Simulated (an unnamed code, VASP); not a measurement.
# SrCuS2 at 2 levels of theory: results, times and hardware

The system is a crystal of composition SrCuS2. A relaxation of cell and atoms at the r²SCAN level (8 atoms, 4×4×2 k mesh) took 2.9 min in the unnamed code, on 1 thread of an Arm Neoverse V2.

Starting cell: 8 atoms, space group P4/nmm, edges of 4.559, 4.559 and 8.925 Å, angles of 90°, 23.19 Å³ per atom. Relaxation of cell and atoms, run with the unnamed code. Further output: fields on a grid. Settings: plane waves to 500 eV with PAW; a 4×4×2 k mesh; spin-polarised. r²SCAN took 2.9 min on 1 thread of an Arm Neoverse V2. Result: relaxed volume 21.13 Å³/atom, no gap.

Another cell: 8 atoms, space group P4/nmm, edges of 4.230, 4.230 and 8.758 Å, angles of 90°, 19.59 Å³ per atom. Single point with forces, stress and populations, computed with VASP 6.6.1. Settings: plane waves to 520 eV with PAW (Cu, S, Sr_sv); a 4×4×2 k mesh; spin-polarised; LDA, with 1 MPI rank on an AMD EPYC 7R13 (Zen 3). Result: no gap, pressure 0.3 GPa, largest force 0.027 eV/Å.

The r²SCAN run was launched with `dft run input.yaml --threads 1 --pin off --max-ram 2560MiB --backend cpu --events-out ev --progress --plain --runs-dir out`.

Times are wall-clock times, each measured once on a host shared with other jobs, which makes it rough. The times of the unnamed code are those of a development build of December 2026. With spin, its times can include a search for a lower state. The results hold for the settings shown, and need not be converged.
